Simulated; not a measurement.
# The cost of calculations on InGaSiH4O

InGaSiH4O has 8 atoms, and is taken here as neutral and with spin multiplicity 1. A run at the CCSD(T)/def2-SVP level (110 basis functions) took 15 s, on 2 threads of an Intel Xeon Platinum 8259CL (Cascade Lake). Every run below took under a minute.

Neighbour distances include: In–Ga 3.25 Å, In–O 2.28 Å, Ga–O 2.00 Å, Si–O 1.67 Å. Single points, computed with an electronic-structure code. Settings: core potential. Each one ran with 2 threads of an Intel Xeon Platinum 8259CL (Cascade Lake).

| Method | Basis | Energy (hartree) | Correlation energy (hartree) | HOMO–LUMO gap (eV) | Dipole (D) | Wall time | Notes |
| --- | --- | --- | --- | --- | --- | --- | --- |
| PBE0 | def2-TZVPD (229 functions) | −2481.78195 | – | 4.03 | 1.30 | 12 s | also forces |
| MP2 | def2-TZVPP (227 functions) | −2479.58095 | −0.86059 | – | – | 11 s | 19 frozen orbitals |
| CCSD(T) | def2-SVP (110 functions) | −2478.88641 | −0.61912 | – | – | 15 s | 19 frozen orbitals |

No ratio to PBE0/def2-TZVPD is drawn for MP2/def2-TZVPP or CCSD(T)/def2-SVP, since the runs differ in settings.

The CCSD(T)/def2-SVP run was launched with `dft run input.yaml --threads 2 --pin off --max-ram 4350MiB --events-out events.jsonl --progress --plain --runs-dir runs`.

Times are wall-clock times, each measured once on a host shared with other jobs, which makes it rough. The times of the program are those of a development build of December 2026. Unless noted, its times include a search for a lower state from other starts. The results hold for the settings shown, and need not be converged.
